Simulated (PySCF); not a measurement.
# The cost of calculations on C2H2F3O

C2H2F3O (SMILES O[CH]C(F)(F)F) has 8 atoms, and is taken here as neutral and with spin multiplicity 2. A run at the PBE0-D3(BJ)/def2-TZVP level (198 basis functions) finished in 13 s in PySCF, on 1 thread of an Arm Neoverse V1. Every run below took under a minute.

Neighbour distances include: C–F 1.33 to 1.35 Å, C–O 1.34 Å, C–C 1.48 Å, O–H 0.97 Å. Single points, run with PySCF 2.14.0 (with in-house routines). Settings: def2-TZVP (198 functions); unrestricted; density fitting. Hardware for each run: 1 thread of an Arm Neoverse V1.
- BP86-D3(BJ): 17 s; energy −452.31775 hartree, dipole 1.06 D
- CAM-B3LYP-D3(BJ): 18 s; energy −452.19271 hartree, dipole 1.05 D
- PBE0-D3(BJ): 13 s; energy −451.86792 hartree, dipole 1.05 D

At the same numerical settings on the same kind of machine, CAM-B3LYP-D3(BJ) took about 1.1 times as long as BP86-D3(BJ). No ratio to BP86-D3(BJ) is drawn for PBE0-D3(BJ), because of possibly different loads on the hosts.

Times are wall-clock times, each measured once on a shared host, where other jobs can slow it. The results hold for the settings shown, and need not be converged.
